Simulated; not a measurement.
How long does CCSD(T) take for CHLiOSi?

CHLiOSi (SMILES [Li][SiH]=C=O) has 5 atoms, and is taken here as neutral and with spin multiplicity 1. A run at the CCSD(T)/def2-TZVPP level (137 basis functions) took 12 s, on 1 thread of an Intel Xeon 6975P-C (Granite Rapids). Every run below took under a minute.

Neighbour distances: Si–C 1.82 Å, Li–Si 2.46 Å, C–O 1.17 Å, Si–H 1.54 Å. Single points, run with an electronic-structure code. Hardware for each run: 1 thread of an Intel Xeon 6975P-C (Granite Rapids).

Method   Basis                       Energy (hartree)  Correlation energy (hartree)  HOMO–LUMO gap (eV)  Dipole (D)  Wall time  Notes
PBE0     def2-TZVPD (146 functions)  −410.69532        –                             3.57                6.68        2.5 s      also forces
CCSD(T)  def2-TZVPP (137 functions)  −410.28513        −0.58609                      –                   –           12 s       7 frozen orbitals

No cost ratio is given, since the runs differ in settings.

The CCSD(T)/def2-TZVPP run was launched with:
    dft run input.yaml --threads 1 --pin off --max-ram 2610MiB --events-out events.jsonl --progress --plain --runs-dir runs

Times are wall-clock times, each measured once on a shared host, where other jobs can slow it. The program was a development build of December 2026, and later builds may differ in speed. Unless noted, its times include a search for a lower state from other starts. Results belong to these settings; their convergence is not shown here.
